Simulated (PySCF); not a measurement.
# What CAM-B3LYP and ωB97X cost for C8H17O

C8H17O (SMILES C[O+](C)C(C)(C)C1CC1) has 26 atoms, and is taken here with a charge of +1 and with spin multiplicity 1. A run at the ωB97X-D3(BJ)/ma-def2-SVP level (247 basis functions) needed 28 s in PySCF, on 1 thread of an Arm Neoverse V2. Every run below took under a minute.

Neighbour distances: C–O 1.45 to 1.60 Å, C–C 1.49 to 1.51 Å, C–H 1.09 to 1.10 Å. Single points, run with PySCF 2.14.0 (with in-house routines). Settings: density fitting. Each one ran with 1 thread of an Arm Neoverse V2.

| Method | Basis | Energy (hartree) | HOMO–LUMO gap (eV) | Wall time |
| --- | --- | --- | --- | --- |
| CAM-B3LYP-D3(BJ) | pcseg-1 (211 functions) | −389.72260 | 11.19 | 21 s |
| ωB97X-D3(BJ) | ma-def2-SVP (247 functions) | −389.93325 | 12.93 | 28 s |

No ratio is drawn from the two times, since the runs differ in settings.

Times are wall-clock times, each measured once on a shared host, where other jobs can slow it. The results hold for the settings shown, and need not be converged.
